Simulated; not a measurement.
# The cost of calculations on In4As4

In4As4 has 8 atoms, and is taken here as neutral and with spin multiplicity 1. A run at the PBE0-D4/def2-SVP level (232 basis functions) needed 33 s, on 4 threads of an Arm Neoverse N1. Every run below took under a minute.

Neighbour distances: In–In 3.33 to 3.48 Å, In–As 2.60 to 3.17 Å, As–As 2.51 to 2.53 Å. Single points, computed with an electronic-structure code. Settings: def2-SVP (232 functions); no search from other starts; core potential. Each run used 4 threads of an Arm Neoverse N1.
- PBE-D4 (started from an earlier run): 12 s; energy −9701.91275 hartree, HOMO–LUMO gap 0.28 eV
- revPBE-D4 (started from an earlier run): 12 s; energy −9702.73692 hartree, HOMO–LUMO gap 0.29 eV
- PBE0-D4: 33 s; energy −9702.12909 hartree, HOMO–LUMO gap 1.35 eV

No ratio to PBE-D4 is drawn for PBE0-D4, since the runs differ in settings.

The PBE0-D4 run was launched with `dft run in.yaml --threads 4 --pin off --events-out ev --progress --plain --max-ram 6963MiB`.

Times are wall-clock times, each measured once on a shared host, where other jobs can slow it. The times of the program are those of a development build of December 2026. Results belong to these settings; their convergence is not shown here.
